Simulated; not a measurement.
Timings for Rb3MgH5: PBE and r²SCAN

The system is a crystal of composition Rb3MgH5. A run at the r²SCAN level (18 atoms, 5×5×5 k mesh) took 61 s, on 1 thread of an Arm Neoverse V2.

Cell: 18 atoms, space group I4/mcm, edges of 8.377 Å, angles of 122.8°, 122.8° and 85.3°, 22.04 Å³ per atom. Single points with forces, stress and field gradients, computed with an electronic-structure code. Settings: a 5×5×5 k mesh; no spin polarisation. Each run used 1 thread of an Arm Neoverse V2.

Method  Basis                            Gap (eV)  Pressure (GPa)  Largest force (eV/Å)  Wall time  Notes
PBE     PAW with unfrozen cores, 220 eV  3.07      0.0             0.051                 38 s
r²SCAN  PAW, 500 eV                      3.52      −0.4            0.070                 61 s       also populations

No ratio is drawn from the two times, since the runs differ in settings.

The r²SCAN run was launched with:
    dft run input.yaml --threads 1 --pin off --max-ram 2560MiB --backend cpu --events-out ev --progress --plain --runs-dir out

Each time is the wall time of a single run on a shared host, where other jobs can slow it. The program was a development build of December 2026, and later builds may differ in speed. Gaps are read on the k mesh, which can miss the band edges. Results belong to these settings; their convergence is not shown here.
